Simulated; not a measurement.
# Timings for CH12NPSi3: HF and r²SCAN

CH12NPSi3 (SMILES CN[SiH2]P([SiH3])[SiH3]) has 18 atoms, and is taken here as neutral and with spin multiplicity 1. A run at the r²SCAN-D4/def2-SVP level (160 basis functions) took 2.6 s, on 4 threads of an Arm Neoverse V1.

Neighbour distances include: Si–P 2.22 to 2.23 Å, Si–N 1.72 Å, C–N 1.44 Å, Si–H 1.46 to 1.47 Å. Single points, run with an electronic-structure code. Each run used 4 threads of an Arm Neoverse V1.

| Method | Basis | Energy (hartree) | Wall time | Notes |
| --- | --- | --- | --- | --- |
| r²SCAN-D4 | def2-SVP (160 functions) | −1309.31993 | 2.6 s | no search from other starts |
| HF | STO-3G (58 functions) | −1291.91193 | 0.26 s |  |

No cost ratio is given, since the runs differ in settings.

The r²SCAN-D4/def2-SVP run was launched with `dft run input.yaml --threads 4 --pin off --max-ram 7830MiB --events-out events.jsonl --progress --plain --runs-dir runs`.

Times are wall-clock times, each measured once on a shared host, where other jobs can slow it. The program was a development build of December 2026, and later builds may differ in speed. Unless noted, its times include a search for a lower state from other starts. The results hold for the settings shown, and need not be converged.
